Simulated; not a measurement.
# C4H4F2: results and run times by method

C4H4F2 (SMILES CC#CC(F)F) has 10 atoms, and is taken here as neutral and with spin multiplicity 1. A run at the CCSD(T)/def2-TZVPP level (242 basis functions) needed 3.0 min, on 4 threads of an AMD EPYC 7R43 (Zen 3). Every run below took under five minutes.

Neighbour distances: C–F 1.36 Å, C–C 1.20 to 1.45 Å, C–H 1.09 Å. Single points, run with an electronic-structure code. Each one ran with 4 threads of an AMD EPYC 7R43 (Zen 3).

| Method | Basis | Energy (hartree) | Correlation energy (hartree) | HOMO–LUMO gap (eV) | Dipole (D) | Wall time | Notes |
| --- | --- | --- | --- | --- | --- | --- | --- |
| LDA | def2-TZVPP (242 functions) | −351.89440 | – | 6.13 | – | 1.3 s |  |
| revPBE-D4 | def2-TZVPP (242 functions) | −354.50651 | – | 6.25 | – | 2.2 s |  |
| B97M-V | def2-TZVPP (242 functions) | −354.52912 | – | 6.83 | – | 7.5 s |  |
| r²SCAN-D4 | def2-TZVPP (242 functions) | −354.42189 | – | 6.73 | 3.09 | 4.2 s | also forces |
| HSE06-D4 | def2-TZVPP (242 functions) | −354.20475 | – | 7.72 | – | 3.5 s |  |
| LC-ωPBE | def2-TZVPP (242 functions) | −354.37691 | – | 13.66 | – | 2.8 s |  |
| PBE0-D4 | def2-TZVPP (242 functions) | −354.22184 | – | 8.51 | – | 2.7 s |  |
| PBE-QIDH | def2-TZVPP (242 functions) | −354.16681 | – | – | – | 6.0 s | 6 frozen orbitals |
| MP2 | def2-QZVPP (462 functions) | −353.99231 | −1.21611 | – | – | 20 s | 6 frozen orbitals |
| RPA@PBE | def2-TZVPP (242 functions) | −354.44760 | −1.75185 | – | – | 5.5 s | 6 frozen orbitals |
| CCSD(T) | def2-TZVPP (242 functions) | −353.95639 | −1.19522 | – | – | 3.0 min | 6 frozen orbitals |

At the same numerical settings on the same kind of machine, PBE-QIDH/def2-TZVPP took about 4.6 times as long as LDA/def2-TZVPP, RPA@PBE/def2-TZVPP about 4.2 times and CCSD(T)/def2-TZVPP about 140 times. No ratio to LDA/def2-TZVPP is drawn for r²SCAN-D4/def2-TZVPP or MP2/def2-QZVPP, since the runs differ in settings.

The CCSD(T)/def2-TZVPP run was launched with `dft run in.yaml --threads 4 --pin off --events-out ev --progress --plain --max-ram 10444MiB`.

Times are wall-clock times, each measured once on a shared host, where other jobs can slow it. The times of the program are those of a development build of December 2026. Unless noted, its times include a search for a lower state from other starts. Results belong to these settings; their convergence is not shown here.
